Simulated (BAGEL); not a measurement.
# Timings for C3H7N: HF, B3LYP and more

C3H7N (SMILES C=CNC) has 11 atoms, and is taken here as neutral and with spin multiplicity 1. A run at the B3LYP/cc-pVDZ level (91 basis functions) needed 8.4 s in BAGEL, on 1 thread of an Intel Xeon 6975P-C (Granite Rapids). Every run below took under ten seconds.

Neighbour distances: C–N 1.38 to 1.44 Å, C–C 1.33 Å, N–H 1.01 Å, C–H 1.08 to 1.10 Å. Single points, run with BAGEL 1.2.2. Settings: cc-pVDZ (91 functions); density fitting with qzvpp-jkfit. Each run used 1 thread of an Intel Xeon 6975P-C (Granite Rapids).

| Method | Energy (hartree) | HOMO–LUMO gap (eV) | Dipole (D) | Wall time |
| --- | --- | --- | --- | --- |
| HF | −172.10715 | 13.27 | 1.53 | 0.86 s |
| B3LYP | −173.26016 | 6.47 | 1.59 | 8.4 s |
| PBE0 | −173.04849 | 6.93 | 1.61 | 8.4 s |

No ratio to HF is drawn for B3LYP or PBE0, because of a very short run.

The B3LYP run was launched with `BAGEL_NUM_THREADS=1 BAGEL input.json > input.out`.

Times are wall-clock times, each measured once on a host shared with other jobs, which makes it rough. Results belong to these settings; their convergence is not shown here.
